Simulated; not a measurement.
# How long does CCSD(T) take for C2H6F2Zr?

C2H6F2Zr has 11 atoms, and is taken here as neutral and with spin multiplicity 3, which need not be its ground state. A run at the CCSD(T)/def2-SVP level (117 basis functions) took 2.4 min, on 2 threads of an Arm Neoverse V1. Every run below took under five minutes.

Neighbour distances: Zr–F 1.92 Å, Zr–C 2.37 Å, C–H 1.09 to 1.11 Å. Single points, computed with an electronic-structure code. Settings: unrestricted; core potential. Hardware for each run: 2 threads of an Arm Neoverse V1.

| Method | Basis | Energy (hartree) | Correlation energy (hartree) | Wall time | Notes |
| --- | --- | --- | --- | --- | --- |
| MP2 | def2-TZVPP (264 functions) | −326.02473 | −1.19805 | 30 s | 4 frozen orbitals |
| CCSD(T) | def2-SVP (117 functions) | −325.43765 | −0.96564 | 2.4 min | 4 frozen orbitals |

No ratio is drawn from the two times, since the runs differ in settings.

Another geometry was used too. Neighbour distances: Zr–F 1.91 Å, Zr–C 2.21 Å, C–H 1.10 to 1.11 Å. Single point, computed with an electronic-structure code. Settings: def2-TZVPD (248 functions); unrestricted; core potential. PBE0 took 25 s on 2 threads of an Arm Neoverse V1. Result: energy −326.39229 hartree.

Another geometry was used too. Neighbour distances: Zr–F 1.89 Å, Zr–C 2.33 Å, C–H 1.09 to 1.10 Å. Single point, run with an electronic-structure code. Settings: def2-SVP (117 functions); unrestricted; no search from other starts; core potential. r²SCAN-D4 took 6.6 s on 2 threads of an Arm Neoverse V1. Result: energy −326.26789 hartree.

The CCSD(T)/def2-SVP run was launched with `dft run input.yaml --threads 2 --pin off --max-ram 5220MiB --events-out events.jsonl --progress --plain --runs-dir runs`.

Each time is the wall time of a single run on a shared host, where other jobs can slow it. The program was a development build of December 2026, and later builds may differ in speed. Unless noted, its times include a search for a lower state from other starts. Results belong to these settings; their convergence is not shown here.
